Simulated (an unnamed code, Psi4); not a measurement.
# How long does CCSD(T) take for CH5GaSe?

CH5GaSe (SMILES C[Se][GaH2]) has 8 atoms, and is taken here as neutral and with spin multiplicity 1. A run at the CCSD(T)/def2-TZVPP level (197 basis functions) needed 71 s in the unnamed code, on 4 threads of an Arm Neoverse V1.

Neighbour distances: Ga–Se 2.31 Å, C–Se 1.96 Å, Ga–H 1.56 to 1.57 Å, C–H 1.09 Å. Single points, computed with the unnamed code. Each one ran with 4 threads of an Arm Neoverse V1.

| Method | Basis | Energy (hartree) | Correlation energy (hartree) | HOMO–LUMO gap (eV) | Dipole (D) | Wall time | Notes |
| --- | --- | --- | --- | --- | --- | --- | --- |
| LDA | def2-TZVPP (197 functions) | −4360.70258 | – | 3.55 | – | 0.90 s |  |
| BLYP-D4 | def2-TZVPP (197 functions) | −4367.64619 | – | 3.57 | – | 1.4 s |  |
| B97M-V | def2-TZVPP (197 functions) | −4366.75436 | – | 4.01 | – | 7.5 s |  |
| r²SCAN-D4 | def2-TZVPP (197 functions) | −4367.51098 | – | 4.11 | 1.38 | 3.6 s | also forces |
| HSE06-D4 | def2-TZVPP (197 functions) | −4366.97277 | – | 4.67 | – | 2.7 s |  |
| PBE0-D4 | def2-TZVPP (197 functions) | −4366.97345 | – | 5.43 | – | 2.4 s |  |
| r²SCAN0-D4 | def2-TZVPP (197 functions) | −4367.47452 | – | 5.73 | – | 3.8 s |  |
| B2PLYP | def2-TZVPP (197 functions) | −4366.77123 | – | – | – | 3.9 s | 19 frozen orbitals |
| MP2 | def2-QZVPP (385 functions) | −4365.24684 | −1.24739 | – | – | 16 s | 19 frozen orbitals |
| RPA@PBE | def2-TZVPP (197 functions) | −4364.94875 | −1.09885 | – | – | 3.3 s | 19 frozen orbitals |
| CCSD(T) | def2-TZVPP (197 functions) | −4364.64504 | −0.73531 | – | – | 71 s | 19 frozen orbitals |

With matching settings and hardware, B2PLYP/def2-TZVPP took about 2.7 times as long as BLYP-D4/def2-TZVPP, RPA@PBE/def2-TZVPP about 2.3 times and CCSD(T)/def2-TZVPP about 49 times. No ratio to BLYP-D4/def2-TZVPP is drawn for r²SCAN-D4/def2-TZVPP or MP2/def2-QZVPP, since the runs differ in settings.

Neighbour distances: Ga–Se 2.31 Å, C–Se 1.96 Å, Ga–H 1.56 to 1.57 Å, C–H 1.09 Å. Single points, computed with Psi4 1.11. Settings: density fitting. Each one ran with 2 threads of an AMD EPYC 7R43 (Zen 3).

| Method | Basis | Energy (hartree) | Correlation energy (hartree) | HOMO–LUMO gap (eV) | Dipole (D) | Notes |
| --- | --- | --- | --- | --- | --- | --- |
| PBE-D4 | def2-TZVPP (197 functions) | −4366.84769 | – | 3.65 | 1.29 |  |
| r²SCAN-D4 | def2-TZVPP (197 functions) | −4367.51065 | – | 4.11 | 1.39 |  |
| B3LYP-D4 | def2-TZVPP (197 functions) | −4367.66073 | – | 4.97 | 1.30 |  |
| MP2 | def2-QZVPP (385 functions) | −4365.24646 | −1.24714 | – | – | 19 frozen orbitals; density fitting for correlation |
| CCSD(T) | def2-TZVPP (197 functions) | −4364.64545 | −0.73584 | – | – | 19 frozen orbitals; density fitting for correlation |

No ratio to PBE-D4/def2-TZVPP is drawn for the higher levels, since the runs differ in settings.

The CCSD(T)/def2-TZVPP (unnamed code) run was launched with `dft run in.yaml --threads 4 --pin off --events-out ev --progress --plain --max-ram 10444MiB`.

Each time is the wall time of a single run on a host shared with other jobs, which makes it rough. The unnamed code was a development build of December 2026, and later builds may differ in speed. Unless noted, its times include a search for a lower state from other starts. Results belong to these settings; their convergence is not shown here.
